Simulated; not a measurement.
# Timings for B24O37: PBEsol, HSE06 and more

The system is a supercell of composition B24O37 with a charge of −1 per cell. A run at the HSE06 level (61 atoms, 1×1×1 shifted k mesh) needed 4.3 min, on 8 threads of an Intel Xeon at 2.5 GHz (Skylake/Cascade Lake), building on an earlier run.

Cell: 61 atoms, edges of 11.257, 11.257 and 9.429 Å, angles of 131.3°, 131.3° and 84°, 8.98 Å³ per atom. Single points with forces, computed with an electronic-structure code. Settings: spin-polarised; total moment held. Each one ran with 8 threads of an Intel Xeon at 2.5 GHz (Skylake/Cascade Lake).

| Method | Basis | k mesh | Gap (eV) | Largest force (eV/Å) | Net moment (μB) | Wall time | Notes |
| --- | --- | --- | --- | --- | --- | --- | --- |
| PBEsol | PAW (an earlier set), 420 eV | 2×2×2 shifted | 1.42 | 0.067 | 1.00 | 62 s | started from an earlier run; also populations, field gradients and analysis of states |
| r²SCAN | PAW (an earlier set), 500 eV | 1×1×1 shifted | 2.41 | 0.290 | 1.00 | 46 s |  |
| HSE06 | PAW (an earlier set), 420 eV | 1×1×1 shifted | 3.99 | 0.742 | 1.00 | 4.3 min | started from an earlier run; also populations, field gradients and analysis of states |

No ratio to PBEsol is drawn for r²SCAN or HSE06, since the runs differ in settings.

The HSE06 run was launched with `dft run input.yaml --threads 8 --pin off --max-ram 19783MiB --backend cpu --events-out ev --progress --plain --runs-dir out`.

Times are wall-clock times, each measured once on a shared host, where other jobs can slow it. The program was a development build of December 2026, and later builds may differ in speed. With spin, its times can include a search for a lower state. Gaps lie between the cell's highest filled and lowest empty level on the k mesh. The 1×1×1 and 2×2×2 meshes are coarse, and a denser one would cost more. Results belong to these settings; their convergence is not shown here.
